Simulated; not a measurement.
# CH4SSi at 6 levels of theory: results, times and hardware

CH4SSi has 7 atoms, and is taken here as neutral and with spin multiplicity 1. A run at the CCSD(T)/def2-TZVPP level (171 basis functions) finished in 26 s, on 2 threads of an Arm Neoverse V1.

Neighbour distances: Si–S 2.53 Å, Si–C 1.73 Å, S–H 1.34 Å, C–H 1.09 Å. Single points, run with an electronic-structure code. Settings: def2-TZVPP (171 functions). Hardware for each run: 2 threads of an Arm Neoverse V1.
- PBE-D4: 1.7 s; energy −727.78247 hartree
- r²SCAN-D4: 4.2 s; energy −728.07032 hartree
- B3LYP-D4: 2.6 s; energy −728.20450 hartree
- PBE0-D4: 2.7 s; energy −727.84235 hartree, HOMO–LUMO gap 5.10 eV
- ωB97M-V: 8.5 s; energy −728.08398 hartree
- CCSD(T) (11 frozen orbitals): 26 s; energy −727.14250 hartree, correlation energy −0.53642 hartree

At the same numerical settings on the same kind of machine, r²SCAN-D4 took about 2.4 times as long as PBE-D4, ωB97M-V about 5.0 times and CCSD(T) about 15 times.

The CCSD(T) run was launched with `dft run in.yaml --threads 2 --pin off --events-out ev --progress --plain --max-ram 4352MiB`.

Times are wall-clock times, each measured once on a host shared with other jobs, which makes it rough. The times of the program are those of a development build of December 2026. Unless noted, its times include a search for a lower state from other starts. Results belong to these settings; their convergence is not shown here.
